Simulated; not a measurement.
# BaMgO2: results and run times by method

The system is a crystal of composition BaMgO2. A run at the HSE06 level (4 atoms, 6×6×4 k mesh) needed 1.7 min, on 2 threads of an Arm Neoverse V1.

Cell: 4 atoms, space group P4/mmm, edges of 3.630, 3.630 and 5.073 Å, angles of 90°, 16.71 Å³ per atom. Single points with forces and stress, run with an electronic-structure code. Settings: no spin polarisation.
- PBE (plane waves to 420 eV with PAW; 6×6×4 mesh; also fields on a grid): 2.1 s on 4 threads of an Arm Neoverse N1; gap 0.14 eV, pressure 1.6 GPa
- r²SCAN (plane waves to 500 eV with PAW; 8×8×6 mesh; also bands on a path): 9.1 s on 2 threads of an Arm Neoverse V1; gap 0.76 eV, pressure 0.0 GPa
- HSE06 (plane waves to 420 eV with PAW; 6×6×4 mesh; also bands on a path): 1.7 min on 2 threads of an Arm Neoverse V1; gap 1.45 eV, pressure −0.9 GPa

No ratio to PBE is drawn for r²SCAN or HSE06, since the runs differ in hardware and settings. From PBE to HSE06 the gap goes from 0.14 to 1.45 eV.

Starting cell: 4 atoms, space group P4/mmm, edges of 3.654, 3.654 and 5.097 Å, angles of 90°, 17.01 Å³ per atom. Relaxation of cell and atoms, run with an electronic-structure code. Further output: fields on a grid. Settings: plane waves to 500 eV with PAW; a 6×6×4 k mesh; no spin polarisation. r²SCAN took 18 s on 2 threads of an Arm Neoverse V1. Result: relaxed volume 16.71 Å³/atom, gap 0.76 eV.

The HSE06 run was launched with `dft run input.yaml --threads 2 --pin off --max-ram 2211MiB --backend cpu --events-out ev --progress --plain --runs-dir out`.

Each time is the wall time of a single run on a host shared with other jobs, which makes it rough. The program was a development build of December 2026, and later builds may differ in speed. Gaps are read on the k mesh, which can miss the band edges. Results belong to these settings; their convergence is not shown here.
